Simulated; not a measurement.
# How long does CCSD(T) take for C2H10BNSi?

C2H10BNSi has 15 atoms, and is taken here as neutral and with spin multiplicity 1. A run at the CCSD(T)/def2-TZVPP level (306 basis functions) finished in 21 min, on 4 threads of an Arm Neoverse V1.

Neighbour distances include: B–Si 2.04 Å, C–N 1.32 Å, C–C 1.49 Å, B–C 1.53 Å. Single points, run with an electronic-structure code. Each run used 4 threads of an Arm Neoverse V1.

| Method | Basis | Energy (hartree) | Correlation energy (hartree) | HOMO–LUMO gap (eV) | Dipole (D) | Wall time | Notes |
| --- | --- | --- | --- | --- | --- | --- | --- |
| BLYP-D4 | def2-TZVPP (306 functions) | −451.31088 | – | 3.73 | – | 3.4 s |  |
| revPBE-D4 | def2-TZVPP (306 functions) | −451.30516 | – | 3.77 | – | 3.2 s |  |
| B97M-V | def2-TZVPP (306 functions) | −451.31152 | – | 4.24 | – | 15 s |  |
| r²SCAN-D4 | def2-TZVPP (306 functions) | −451.25500 | – | 4.14 | 5.20 | 7.5 s | also forces |
| HSE06-D4 | def2-TZVPP (306 functions) | −451.04551 | – | 4.90 | – | 5.0 s |  |
| LC-ωPBE | def2-TZVPP (306 functions) | −451.18174 | – | 10.28 | – | 4.1 s |  |
| PBE0-D4 | def2-TZVPP (306 functions) | −451.06314 | – | 5.66 | – | 4.5 s |  |
| B2PLYP | def2-TZVPP (306 functions) | −451.09989 | – | – | – | 9.0 s | 9 frozen orbitals |
| MP2 | def2-QZVPP (598 functions) | −450.54101 | −0.85827 | – | – | 57 s | 9 frozen orbitals |
| RPA@PBE | def2-TZVPP (306 functions) | −451.01475 | −1.40944 | – | – | 9.0 s | 9 frozen orbitals |
| CCSD(T) | def2-TZVPP (306 functions) | −450.56913 | −0.90304 | – | – | 21 min | 9 frozen orbitals |

With matching settings and hardware, B2PLYP/def2-TZVPP took about 2.7 times as long as BLYP-D4/def2-TZVPP, RPA@PBE/def2-TZVPP about 2.7 times and CCSD(T)/def2-TZVPP about 370 times. No ratio to BLYP-D4/def2-TZVPP is drawn for r²SCAN-D4/def2-TZVPP or MP2/def2-QZVPP, since the runs differ in settings.

The CCSD(T)/def2-TZVPP run was launched with `dft run in.yaml --threads 4 --pin off --events-out ev --progress --plain --max-ram 10444MiB`.

Each time is the wall time of a single run on a shared host, where other jobs can slow it. The times of the program are those of a development build of December 2026. Unless noted, its times include a search for a lower state from other starts. Results belong to these settings; their convergence is not shown here.
